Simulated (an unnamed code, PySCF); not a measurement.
# Timings for C7H5N: CCSD(T) and more

C7H5N (SMILES C#Cc1ccccn1) has 13 atoms, and is taken here as neutral and with spin multiplicity 1. A run at the CCSD(T)/def2-SVP level (137 basis functions) finished in 45 s in the unnamed code, on 2 threads of an Arm Neoverse V1.

Neighbour distances: C–N 1.32 to 1.33 Å, C–C 1.20 to 1.42 Å, C–H 1.05 to 1.08 Å. NMR calculations, computed with PySCF 2.14.0 (with in-house routines). Settings: density fitting.
- LDA (6-31G, 82 functions; also field gradients and a triplet excitation): mean C shielding 81.1 ppm, mean H shielding 25.62 ppm, HOMO–LUMO gap 3.52 eV
- BP86 (Sadlej pVTZ, 237 functions; continuum solvent, methanol): mean C shielding 69.0 ppm, mean H shielding 24.33 ppm, HOMO–LUMO gap 3.99 eV
- PBE0 (pcSseg-1, 161 functions; also field gradients): mean C shielding 60.9 ppm, mean H shielding 24.77 ppm, HOMO–LUMO gap 5.87 eV

No ratio to LDA/6-31G is drawn for PBE0/pcSseg-1, since the runs differ in hardware and settings.

Another geometry was used too. Neighbour distances: C–N 1.33 to 1.34 Å, C–C 1.21 to 1.44 Å, C–H 1.07 to 1.10 Å. Single points, run with the unnamed code. Each run used 2 threads of an Arm Neoverse V1.
- MP2 (def2-TZVPP, 318 functions; 8 frozen orbitals): 17 s; energy −323.75319 hartree, correlation energy −1.27290 hartree
- CCSD(T) (def2-SVP, 137 functions; 8 frozen orbitals): 45 s; energy −323.26117 hartree, correlation energy −1.13748 hartree

No cost ratio is given, since the runs differ in settings.

Neighbour distances: C–N 1.32 to 1.33 Å, C–C 1.20 to 1.42 Å, C–H 1.05 to 1.08 Å. Single point, computed with the unnamed code. Settings: def2-SVP (137 functions); no search from other starts. r²SCAN-D4 took 2.7 s on 2 threads of an Arm Neoverse V1. Result: energy −323.99744 hartree, HOMO–LUMO gap 4.20 eV.

The CCSD(T)/def2-SVP run was launched with `dft run input.yaml --threads 2 --pin off --max-ram 5220MiB --events-out events.jsonl --progress --plain --runs-dir runs`.

Each time is the wall time of a single run on a shared host, where other jobs can slow it. The times of the unnamed code are those of a development build of December 2026. Unless noted, its times include a search for a lower state from other starts. Results belong to these settings; their convergence is not shown here.
